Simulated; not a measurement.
# Timings for CHSi2Sn: HF and r²SCAN

CHSi2Sn (SMILES [Si]=[CH][Sn]#[Si]) has 5 atoms, and is taken here as neutral and with spin multiplicity 2. A run at the r²SCAN-D4/def2-SVP level (81 basis functions) finished in 6.6 s, on 1 thread of an Intel Xeon 6975P-C (Granite Rapids). Every run below took under a minute.

Neighbour distances: Sn–Si 2.54 Å, Sn–C 2.21 Å, Si–C 1.75 Å, C–H 1.08 Å. Single points, computed with an electronic-structure code. Settings: unrestricted. Each run used 1 thread of an Intel Xeon 6975P-C (Granite Rapids).

| Method | Basis | Energy (hartree) | Wall time | Notes |
| --- | --- | --- | --- | --- |
| r²SCAN-D4 | def2-SVP (81 functions) | −831.63467 | 6.6 s | no search from other starts; core potential |
| HF | STO-3G (51 functions) | −6572.26818 | 13 s |  |

No ratio is drawn from the two times, since the runs differ in settings. ⟨S²⟩ of the unrestricted determinant reaches 1.38, against 0.75 for a pure spin state.

The r²SCAN-D4/def2-SVP run was launched with `dft run input.yaml --threads 1 --pin off --max-ram 2610MiB --events-out events.jsonl --progress --plain --runs-dir runs`.

Times are wall-clock times, each measured once on a host shared with other jobs, which makes it rough. The program was a development build of December 2026, and later builds may differ in speed. Unless noted, its times include a search for a lower state from other starts. Results belong to these settings; their convergence is not shown here.
